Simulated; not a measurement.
# Mg11HfO12: results and run times by method

The system is a supercell of composition Mg11HfO12 with a charge of −1 per cell. A run at the HSE06 level (24 atoms, 1×1×1 shifted k mesh) needed 14 s, on one NVIDIA H100 GPU and 4 threads of an AMD EPYC 7R13 (Zen 3).

Cell: 24 atoms, edges of 5.960, 5.960 and 8.940 Å, angles of 60°, 9.36 Å³ per atom. Single points with forces, populations and analysis of states, computed with an electronic-structure code. Settings: a 1×1×1 shifted k mesh; spin-polarised; symmetry off.
- r²SCAN (plane waves to 500 eV with PAW): 24 s on 4 threads of an AMD EPYC 7R13 (Zen 3); gap 0.27 eV, largest force 0.575 eV/Å, net moment 1.00 μB
- HSE06 (plane waves to 420 eV with PAW): 14 s on one NVIDIA H100 GPU and 4 threads of an AMD EPYC 7R13 (Zen 3); gap 0.96 eV, largest force 0.444 eV/Å, net moment 1.00 μB

No cost ratio is given, since the runs differ in hardware and settings. At one k point in this cell, the results of HSE06 may be off.

The HSE06 run was launched with `dft run in.yaml --threads 4 --pin off --max-ram 61750MiB --runs-dir r --events-out ev --progress --plain --backend cuda --devices 0, --max-vram 37GiB`.

Times are wall-clock times, each measured once on a host shared with other jobs, which makes it rough. Other jobs may have used the GPU too. The times of the program are those of a development build of December 2026. With spin, its times can include a search for a lower state. Gaps lie between the cell's highest filled and lowest empty level on the k mesh. The 1×1×1 mesh is coarse, and a denser one would cost more. Results belong to these settings; their convergence is not shown here.
